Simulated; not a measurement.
# How long does HSE06 take for BGe63H?

The system is a supercell of composition BGe63H with a charge of −1 per cell. A run at the HSE06 level (65 atoms, 1×1×1 shifted k mesh) took 88 s, on one NVIDIA GB200 GPU and 8 threads of an Arm Neoverse V2. Every run below took under five minutes.

Cell: 65 atoms, edges of 11.351 Å, angles of 90°, 22.50 Å³ per atom. Single point with forces, populations and analysis of states, run with an electronic-structure code. Settings: plane waves to 420 eV with PAW; a 1×1×1 shifted k mesh; spin-polarised; symmetry off. HSE06 took 88 s on one NVIDIA GB200 GPU and 8 threads of an Arm Neoverse V2. Result: largest force 0.195 eV/Å.

At one k point in this cell, the results of HSE06 may be off.

Starting cell: 65 atoms, edges of 11.351 Å, angles of 90°, 22.50 Å³ per atom. Its atoms' positions may differ from those above. Relaxation of the atoms, run with an electronic-structure code. Further output: populations. Settings: plane waves to 420 eV with PAW; a 1×1×1 shifted k mesh; spin-polarised; symmetry off. PBEsol took 9.0 s on one NVIDIA GB200 GPU and 8 threads of an Arm Neoverse V2. Result: gap 0.04 eV, net moment 0.76 μB.

The HSE06 run was launched with `dft run in.yaml --threads 8 --pin off --max-ram 118750MiB --runs-dir r --events-out ev --progress --plain --backend cuda --devices 0, --max-vram 170GiB`.

Times are wall-clock times, each measured once on a shared host, where other jobs can slow it. Other jobs may have used the GPU too. The program was a development build of December 2026, and later builds may differ in speed. With spin, its times can include a search for a lower state. Gaps lie between the cell's highest filled and lowest empty level on the k mesh. The results hold for the settings shown, and need not be converged.
